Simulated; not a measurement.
# Timings for C4H7BrGe: r²SCAN, CCSD(T) and more

C4H7BrGe (SMILES C=[CH][GeH]([Br])[CH]=C) has 13 atoms, and is taken here as neutral and with spin multiplicity 1. A run at the CCSD(T)/def2-SVP level (155 basis functions) needed 53 s, on 4 threads of an Arm Neoverse V1. Every run below took under a minute.

Neighbour distances include: Ge–Br 2.35 Å, Ge–C 1.95 Å, C–C 1.34 to 1.35 Å, Ge–H 1.55 Å. Single points, run with an electronic-structure code. Each run used 4 threads of an Arm Neoverse V1.

| Method | Basis | Energy (hartree) | Correlation energy (hartree) | HOMO–LUMO gap (eV) | Dipole (D) | Wall time | Notes |
| --- | --- | --- | --- | --- | --- | --- | --- |
| PBE0 | def2-SVPD (215 functions) | −4806.36204 | – | 6.81 | 2.66 | 7.8 s | also forces |
| MP2 | def2-TZVPP (318 functions) | −4804.56718 | −1.17520 | – | – | 13 s | 22 frozen orbitals |
| CCSD(T) | def2-SVP (155 functions) | −4803.70807 | −1.06895 | – | – | 53 s | 22 frozen orbitals |

No ratio to PBE0/def2-SVPD is drawn for MP2/def2-TZVPP or CCSD(T)/def2-SVP, since the runs differ in settings.

Another geometry was used too. Neighbour distances include: Ge–Br 2.30 Å, Ge–C 1.96 to 1.97 Å, C–C 1.32 Å, Ge–H 1.53 Å. Single point, computed with an electronic-structure code. Settings: def2-SVP (155 functions); no search from other starts. r²SCAN-D4 took 2.4 s on 4 threads of an Arm Neoverse V1. Result: energy −4806.98984 hartree.

The CCSD(T)/def2-SVP run was launched with `dft run input.yaml --threads 4 --pin off --max-ram 7830MiB --events-out events.jsonl --progress --plain --runs-dir runs`.

Each time is the wall time of a single run on a host shared with other jobs, which makes it rough. The program was a development build of December 2026, and later builds may differ in speed. Unless noted, its times include a search for a lower state from other starts. The results hold for the settings shown, and need not be converged.
